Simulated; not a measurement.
C7H11N at 2 levels of theory: results, times and hardware

C7H11N (SMILES N#CC1CCCCC1) has 19 atoms, and is taken here as neutral and with spin multiplicity 3, which need not be its ground state. A run at the r²SCAN50/pcseg-2 level (394 basis functions) needed 31 s, on one NVIDIA H100 GPU and 2 threads of an AMD EPYC 7R13 (Zen 3).

Neighbour distances: C–N 1.15 Å, C–C 1.46 to 1.54 Å, C–H 1.09 to 1.10 Å. Single point with forces, run with an electronic-structure code. Settings: pcseg-2 (394 functions); unrestricted. r²SCAN50 took 31 s on one NVIDIA H100 GPU and 2 threads of an AMD EPYC 7R13 (Zen 3). Result: energy −327.74185 hartree, dipole 3.24 D.

Another geometry was used too. Neighbour distances: C–N 1.08 Å, C–C 1.48 to 1.59 Å, C–H 1.02 to 1.14 Å. The geometry need not be a minimum. Single point, computed with an electronic-structure code. Settings: aug-pcseg-2 (621 functions); unrestricted. RPBE-D4 took 23 s on one NVIDIA H100 GPU and 2 threads of an AMD EPYC 7R13 (Zen 3). Result: energy −328.03619 hartree.

The r²SCAN50/pcseg-2 run was launched with:
    dft run in.yaml --threads 2 --pin off --events-out ev --progress --plain --max-ram 22528MiB --backend cuda --devices 0, --max-vram 18GiB

Each time is the wall time of a single run on a host shared with other jobs, which makes it rough. Other jobs may have used the GPU too. The times of the program are those of a development build of December 2026. Unless noted, its times include a search for a lower state from other starts. Results belong to these settings; their convergence is not shown here.
